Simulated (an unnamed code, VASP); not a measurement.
How long does HSE06 take for K2PtS2?

The system is a crystal of composition K2PtS2. A run at the HSE06 level (5 atoms, 4×4×4 k mesh) needed 31 s in the unnamed code, on one NVIDIA H100 GPU and 2 threads of an AMD EPYC 7R13 (Zen 3).

Cell: 5 atoms, space group Immm, edges of 6.164 Å, angles of 145.9°, 109.6° and 80.6°, 24.16 Å³ per atom. Single point with forces, stress, bands on a path and fields on a grid, computed with the unnamed code. Settings: plane waves to 420 eV with PAW; a 4×4×4 k mesh; no spin polarisation. HSE06 took 31 s on one NVIDIA H100 GPU and 2 threads of an AMD EPYC 7R13 (Zen 3). Result: gap 2.40 eV, pressure 0.0 GPa, largest force 0.144 eV/Å.

Another cell: 5 atoms, space group Immm, edges of 6.140 Å, angles of 146°, 109.6° and 80.5°, 23.82 Å³ per atom. Single point with forces, stress and populations, run with VASP 6.6.1. Settings: plane waves to 500 eV with PAW (K_sv, Pt, S); a 6×6×6 k mesh; spin-polarised; LDA+U (U = 1 eV on Pt). Result: gap 1.38 eV, pressure −2.6 GPa, largest force 0.242 eV/Å.

Times are wall-clock times, each measured once on a host shared with other jobs, which makes it rough. Other jobs may have used the GPU too. The times of the unnamed code are those of a development build of December 2026. Gaps are read on the k mesh, which can miss the band edges. Results belong to these settings; their convergence is not shown here.
